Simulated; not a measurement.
# Timings for Si3NH10: r²SCAN and PBE0

Si3NH10 (SMILES [SiH3][NH+]([SiH3])[SiH3]) has 14 atoms, and is taken here with a charge of +1 and with spin multiplicity 3, which need not be its ground state. A run at the PBE0/def2-TZVPD level (256 basis functions) finished in 2.6 min, on 2 threads of an Arm Neoverse V2.

Neighbour distances: Si–N 1.89 Å, Si–H 1.48 Å, N–H 1.03 Å. Single point, computed with an electronic-structure code. Settings: def2-TZVPD (256 functions); unrestricted. PBE0 took 2.6 min on 2 threads of an Arm Neoverse V2. Result: energy −928.36824 hartree.

Another geometry was used too. Neighbour distances: Si–N 1.86 Å, Si–H 1.45 to 1.46 Å, N–H 1.02 Å. Single point, run with an electronic-structure code. Settings: def2-SVP (118 functions); unrestricted; no search from other starts. r²SCAN-D4 took 5.4 s on 2 threads of an Arm Neoverse V2. Result: energy −928.32582 hartree.

The PBE0/def2-TZVPD run was launched with `dft run input.yaml --threads 2 --pin off --max-ram 4350MiB --events-out events.jsonl --progress --plain --runs-dir runs`.

Times are wall-clock times, each measured once on a shared host, where other jobs can slow it. The program was a development build of December 2026, and later builds may differ in speed. Unless noted, its times include a search for a lower state from other starts. Results belong to these settings; their convergence is not shown here.
